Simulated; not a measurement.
# The cost of calculations on Ba2Ge

The system is a crystal of composition Ba2Ge. A relaxation of cell and atoms at the r²SCAN level (12 atoms, 4×6×3 k mesh) took 2.2 min, on 4 threads of an Intel Xeon Platinum 8488C (Sapphire Rapids). Every run below took under five minutes.

Starting cell: 12 atoms, space group Pnma, edges of 8.380, 5.480 and 10.040 Å, angles of 90°, 38.42 Å³ per atom. Relaxations of cell and atoms, run with an electronic-structure code. Settings: a 4×6×3 k mesh; no spin polarisation. Each run used 4 threads of an Intel Xeon Platinum 8488C (Sapphire Rapids).
- PBE (plane waves to 420 eV with PAW (an earlier set)): 74 s; relaxed volume 39.43 Å³/atom, gap 0.05 eV
- PBEsol (plane waves to 420 eV with PAW (an earlier set)): 71 s; relaxed volume 36.82 Å³/atom, gap 0.11 eV
- r²SCAN (plane waves to 500 eV with PAW (an earlier set)): 2.2 min; relaxed volume 39.01 Å³/atom, gap 0.18 eV

No ratio to PBE is drawn for r²SCAN, since the runs differ in settings.

The r²SCAN run was launched with `dft run input.yaml --threads 4 --pin off --max-ram 10240MiB --backend cpu --events-out ev --progress --plain --runs-dir out`.

Each time is the wall time of a single run on a host shared with other jobs, which makes it rough. The times of the program are those of a development build of December 2026. Gaps are read on the k mesh, which can miss the band edges. Results belong to these settings; their convergence is not shown here.
